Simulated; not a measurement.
# C5H10Se at 2 levels of theory: results, times and hardware

C5H10Se (SMILES C[Se]C1CCC1) has 16 atoms, and is taken here as neutral and with spin multiplicity 1. A run at the r²SCAN-D4/def2-SVP level (152 basis functions) finished in 2.1 s, on 4 threads of an Arm Neoverse V2. Every run below took under ten seconds.

Neighbour distances: C–Se 1.95 to 1.98 Å, C–C 1.53 to 1.54 Å, C–H 1.09 Å. Single points, run with an electronic-structure code. Each run used 4 threads of an Arm Neoverse V2.

| Method | Basis | Energy (hartree) | Wall time | Notes |
| --- | --- | --- | --- | --- |
| r²SCAN-D4 | def2-SVP (152 functions) | −2597.50515 | 2.1 s | no search from other starts |
| HF | STO-3G (53 functions) | −2566.40973 | 0.22 s |  |

No cost ratio is given, since the runs differ in settings.

The r²SCAN-D4/def2-SVP run was launched with `dft run input.yaml --threads 4 --pin off --max-ram 7830MiB --events-out events.jsonl --progress --plain --runs-dir runs`.

Each time is the wall time of a single run on a shared host, where other jobs can slow it. The program was a development build of December 2026, and later builds may differ in speed. Unless noted, its times include a search for a lower state from other starts. Results belong to these settings; their convergence is not shown here.
